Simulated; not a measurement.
# C4H9BO at 3 levels of theory: results, times and hardware

C4H9BO (SMILES BC1CC1OC) has 15 atoms, and is taken here as neutral and with spin multiplicity 1. A run at the CCSD(T)/def2-SVP level (129 basis functions) needed 15 s, on 2 threads of an Intel Xeon 6975P-C (Granite Rapids). Every run below took under a minute.

Neighbour distances include: C–O 1.38 to 1.41 Å, C–C 1.47 to 1.57 Å, B–C 1.53 Å, C–H 1.10 to 1.12 Å. Single points, computed with an electronic-structure code. Hardware for each run: 2 threads of an Intel Xeon 6975P-C (Granite Rapids).

| Method | Basis | Energy (hartree) | Correlation energy (hartree) | Wall time | Notes |
| --- | --- | --- | --- | --- | --- |
| MP2 | def2-TZVPP (312 functions) | −257.30043 | −1.01673 | 9.0 s | 6 frozen orbitals |
| CCSD(T) | def2-SVP (129 functions) | −256.91446 | −0.91684 | 15 s | 6 frozen orbitals |

No ratio is drawn from the two times, since the runs differ in settings.

Another geometry was used too. Neighbour distances include: C–O 1.38 to 1.41 Å, C–C 1.47 to 1.54 Å, B–C 1.53 Å, C–H 1.08 to 1.10 Å. Single point, run with an electronic-structure code. Settings: def2-SVP (129 functions); no search from other starts. r²SCAN-D4 took 2.0 s on 2 threads of an Intel Xeon 6975P-C (Granite Rapids). Result: energy −257.49758 hartree, HOMO–LUMO gap 4.50 eV.

The CCSD(T)/def2-SVP run was launched with `dft run input.yaml --threads 2 --pin off --max-ram 5220MiB --events-out events.jsonl --progress --plain --runs-dir runs`.

Times are wall-clock times, each measured once on a shared host, where other jobs can slow it. The times of the program are those of a development build of December 2026. Unless noted, its times include a search for a lower state from other starts. The results hold for the settings shown, and need not be converged.
